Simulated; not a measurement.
# Li2Si2O5: results and run times by method

The system is a crystal of composition Li2Si2O5. A run at the HSE06 level (18 atoms, 4×4×4 k mesh) finished in 2.0 min, on one NVIDIA H100 GPU and 2 threads of an AMD EPYC 7R13 (Zen 3). Every run below took under five minutes.

Cell: 18 atoms, space group Ccc2, edges of 7.871, 7.871 and 4.779 Å, angles of 90°, 90° and 136.7°, 11.27 Å³ per atom. Single points with forces, stress and bands on a path, computed with an electronic-structure code. Settings: no spin polarisation. Each one ran with one NVIDIA H100 GPU and 2 threads of an AMD EPYC 7R13 (Zen 3).

| Method | Basis | k mesh | Gap (eV) | Pressure (GPa) | Largest force (eV/Å) | Wall time | Notes |
| --- | --- | --- | --- | --- | --- | --- | --- |
| PBE | PAW, 420 eV | 6×6×6 | 5.40 | 4.8 | 0.448 | 15 s |  |
| r²SCAN | PAW, 500 eV | 6×6×6 | 5.95 | 0.0 | 0.005 | 12 s |  |
| HSE06 | PAW, 420 eV | 4×4×4 | 7.14 | 0.0 | 0.109 | 2.0 min | also fields on a grid |
| PBE0 | PAW, 420 eV | 4×4×4 | 7.90 | −0.1 | 0.122 | 2.3 min |  |

No ratio to PBE is drawn for r²SCAN, HSE06 or PBE0, since the runs differ in settings.

Starting cell: 18 atoms, space group Ccc2, edges of 7.948, 7.948 and 4.843 Å, angles of 90°, 90° and 136.6°, 11.68 Å³ per atom. Relaxation of cell and atoms, computed with an electronic-structure code. Further output: fields on a grid. Settings: plane waves to 500 eV with PAW; a 4×4×6 k mesh; no spin polarisation. r²SCAN took 20 s on one NVIDIA H100 GPU and 2 threads of an AMD EPYC 7R13 (Zen 3). Result: relaxed volume 11.27 Å³/atom, gap 5.96 eV.

Each time is the wall time of a single run on a host shared with other jobs, which makes it rough. Other jobs may have used the GPU too. The times of the program are those of a development build of December 2026. Gaps are read on the k mesh, which can miss the band edges. Results belong to these settings; their convergence is not shown here.
